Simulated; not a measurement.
# The cost of calculations on IrPt3

The system is a crystal of composition IrPt3. A run at the r²SCAN level (4 atoms, 8×8×8 k mesh) needed 64 s, on 1 thread of an Arm Neoverse N1. Every run below took under five minutes.

Cell: 4 atoms, space group Pm-3m, edges of 3.951 Å, angles of 90°, 15.42 Å³ per atom. Single points with forces and stress, run with an electronic-structure code. Settings: no spin polarisation.

| Method | Basis | k mesh | Gap (eV) | Pressure (GPa) | Wall time | Hardware | Notes |
| --- | --- | --- | --- | --- | --- | --- | --- |
| LDA | all-electron LAPW | 7×7×7 | none | −16.7 | 51 s | 2 threads, Intel Xeon Platinum 8375C (Ice Lake) | also bands on a path |
| PBEsol | all-electron LAPW | 7×7×7 | none | −11.6 | 56 s | 2 threads, Intel Xeon Platinum 8375C (Ice Lake) | also bands on a path |
| r²SCAN | PAW, 500 eV | 8×8×8 | none | −7.5 | 64 s | 1 thread, Arm Neoverse N1 | also Bader charges and fields on a grid |

No ratio to LDA is drawn for r²SCAN, since the runs differ in hardware and settings.

Starting cell: 4 atoms, space group Pm-3m, edges of 3.919 Å, angles of 90°, 15.05 Å³ per atom. Relaxation of cell and atoms, computed with an electronic-structure code. Settings: plane waves to 500 eV with PAW; a 12×12×12 k mesh; no spin polarisation. r²SCAN took 97 s on 1 thread of a virtual AMD Turin (Zen 5). Result: relaxed volume 15.01 Å³/atom, no gap.

The r²SCAN (single point) run was launched with `dft run input.yaml --threads 1 --pin off --max-ram 2560MiB --backend cpu --events-out ev --progress --plain --runs-dir out`.

Times are wall-clock times, each measured once on a shared host, where other jobs can slow it. The times of the program are those of a development build of December 2026. The results hold for the settings shown, and need not be converged.
